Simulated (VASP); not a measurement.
# What PBEsol and r²SCAN cost for CsK3

The system is a crystal of composition CsK3. A relaxation of cell and atoms at the r²SCAN level (4 atoms, 3×3×3 k mesh) took 7.6 min in VASP, with 1 MPI rank on an AMD EPYC (Zen 5).

Starting cell: 4 atoms, space group Pm-3m, edges of 7.030 Å, angles of 90°, 86.86 Å³ per atom. Relaxations of cell and atoms, run with VASP 6.6.1. Settings: no spin polarisation.
- PBEsol (plane waves to 600 eV with PAW (Cs_sv, K_sv); 6×6×6 mesh): 8.6 min with 1 MPI rank on an Intel Xeon Platinum 8488C (Sapphire Rapids); relaxed volume 80.10 Å³/atom, no gap
- r²SCAN (plane waves to 550 eV with PAW (Cs_sv, K_sv); 3×3×3 mesh): 7.6 min with 1 MPI rank on an AMD EPYC (Zen 5); relaxed volume 88.05 Å³/atom, no gap

No ratio is drawn from the two times, since the runs differ in hardware and settings. The time of r²SCAN includes a first relaxation with PBE, which took 75 s.

Each step of the r²SCAN run was launched with `mpirun -np 1 vasp_std > vasp.out`.

Times are wall-clock times, each measured once on a host shared with other jobs, which makes it rough. The results hold for the settings shown, and need not be converged.
